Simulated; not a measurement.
C4H2Br2Se: results and run times by method

C4H2Br2Se (SMILES Brc1c[se]c(Br)c1) has 9 atoms, and is taken here as neutral and with spin multiplicity 1. A run at the CCSD(T)/def2-SVP level (162 basis functions) finished in 3.9 min, on 2 threads of an Intel Xeon at 2.5 GHz (Skylake/Cascade Lake). Every run below took under five minutes.

Neighbour distances: C–Br 1.88 to 1.90 Å, C–Se 1.87 to 1.88 Å, C–C 1.37 to 1.44 Å, C–H 1.09 Å. Single points, run with an electronic-structure code. Hardware for each run: 2 threads of an Intel Xeon at 2.5 GHz (Skylake/Cascade Lake).

Method   Basis                       Energy (hartree)  Correlation energy (hartree)  Wall time  Notes
MP2      def2-TZVPP (296 functions)  −7698.78133       −1.45843                      70 s       31 frozen orbitals
CCSD(T)  def2-SVP (162 functions)    −7697.49752       −1.27656                      3.9 min    31 frozen orbitals

No ratio is drawn from the two times, since the runs differ in settings.

Another geometry was used too. Neighbour distances: C–Br 1.88 to 1.89 Å, C–Se 1.86 to 1.87 Å, C–C 1.36 to 1.42 Å, C–H 1.07 to 1.08 Å. Single point, run with an electronic-structure code. Settings: def2-SVP (162 functions); no search from other starts. r²SCAN-D4 took 7.8 s on 2 threads of an Intel Xeon at 2.5 GHz (Skylake/Cascade Lake). Result: energy −7702.33437 hartree, HOMO–LUMO gap 4.06 eV.

The CCSD(T)/def2-SVP run was launched with:
    dft run input.yaml --threads 2 --pin off --max-ram 5220MiB --events-out events.jsonl --progress --plain --runs-dir runs

Each time is the wall time of a single run on a host shared with other jobs, which makes it rough. The times of the program are those of a development build of December 2026. Unless noted, its times include a search for a lower state from other starts. The results hold for the settings shown, and need not be converged.
